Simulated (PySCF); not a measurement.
# The cost of calculations on C7H10NOP

C7H10NOP (SMILES CC1CP1(=N)c1ccco1) has 20 atoms, and is taken here as neutral and with spin multiplicity 1. An NMR calculation at the B3LYP/pcSseg-1 level (227 basis functions) took 37 s in PySCF, on 1 thread of an Arm Neoverse V2.

Neighbour distances include: P–N 1.57 Å, C–P 1.78 to 1.81 Å, C–O 1.35 to 1.36 Å, C–C 1.36 to 1.56 Å. NMR calculations, computed with PySCF 2.14.0 (with in-house routines). Settings: pcSseg-1 (227 functions); density fitting. Each run used 1 thread of an Arm Neoverse V2.
- B3LYP: 37 s; mean C shielding 92.0 ppm, mean H shielding 28.60 ppm, HOMO–LUMO gap 5.10 eV
- PBE0 (continuum solvent, methanol): 41 s; mean C shielding 97.6 ppm, mean H shielding 28.20 ppm, HOMO–LUMO gap 5.72 eV

No cost ratio is given, since the runs differ in settings.

Each time is the wall time of a single run on a host shared with other jobs, which makes it rough. Results belong to these settings; their convergence is not shown here.
